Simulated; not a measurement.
# Al4SnH3: results and run times by method

The system is a periodic cell of composition Al4SnH3. A run at the r²SCAN level (8 atoms, 8×6×6 k mesh) took 38 s, on 1 thread of an Intel Xeon Platinum 8375C (Ice Lake). Every run below took under five minutes.

Cell: 8 atoms, space group P-1, edges of 4.508, 5.425 and 6.066 Å, angles of 64.4°, 75.7° and 90.1°, 16.07 Å³ per atom. Single points with forces and stress, run with an electronic-structure code. Settings: an 8×6×6 k mesh; no spin polarisation. Each run used 1 thread of an Intel Xeon Platinum 8375C (Ice Lake).
- PBE (plane waves to 420 eV with PAW; also bands on a path, DOS, Bader charges and populations): 3.1 min; no gap, pressure 0.0 GPa, largest force 0.008 eV/Å
- r²SCAN (plane waves to 500 eV with PAW): 38 s; no gap, pressure −1.2 GPa, largest force 0.166 eV/Å

No cost ratio is given, since the runs differ in settings.

The r²SCAN run was launched with `dft run input.yaml --threads 1 --pin off --max-ram 2560MiB --backend cpu --events-out ev --progress --plain --runs-dir out`.

Each time is the wall time of a single run on a shared host, where other jobs can slow it. The program was a development build of December 2026, and later builds may differ in speed. The results hold for the settings shown, and need not be converged.
